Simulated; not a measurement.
# AlH2OBrClF: results and run times by method

AlH2OBrClF has 7 atoms, and is taken here as neutral and with spin multiplicity 1. A geometry optimisation at the B3LYP/def2-SVP level (106 basis functions) took 40 s, on 2 threads of an Arm Neoverse V1.

Neighbour distances at the start: Al–Br 2.37 Å, Al–Cl 2.08 Å, Al–F 1.65 Å, O–H 0.97 to 0.99 Å. No bond of normal length joins AlBrClF and H2O, which come within 2.75 Å. Geometry optimisation, computed with an electronic-structure code. Settings: def2-SVP (106 functions). B3LYP took 40 s on 2 threads of an Arm Neoverse V1. Result: energy −3452.69908 hartree, dipole 5.20 D.

Neighbour distances at the start: Al–Br 2.37 Å, Al–Cl 2.09 Å, Al–F 1.67 Å, O–H 0.98 to 0.99 Å. No bond of normal length joins AlBrClF and H2O, which come within 2.75 Å. Geometry optimisation, computed with an electronic-structure code. Settings: def2-SVP (106 functions). PBE-D4 took 28 s on 2 threads of an Arm Neoverse V2. Result: energy −3451.75335 hartree, dipole 4.75 D.

The B3LYP run was launched with `dft run input.yaml --threads 2 --pin off --max-ram 3072MiB --backend cpu --events-out ev --progress --plain --runs-dir out`.

Times are wall-clock times, each measured once on a host shared with other jobs, which makes it rough. The program was a development build of December 2026, and later builds may differ in speed. Unless noted, its times include a search for a lower state from other starts. The results hold for the settings shown, and need not be converged.
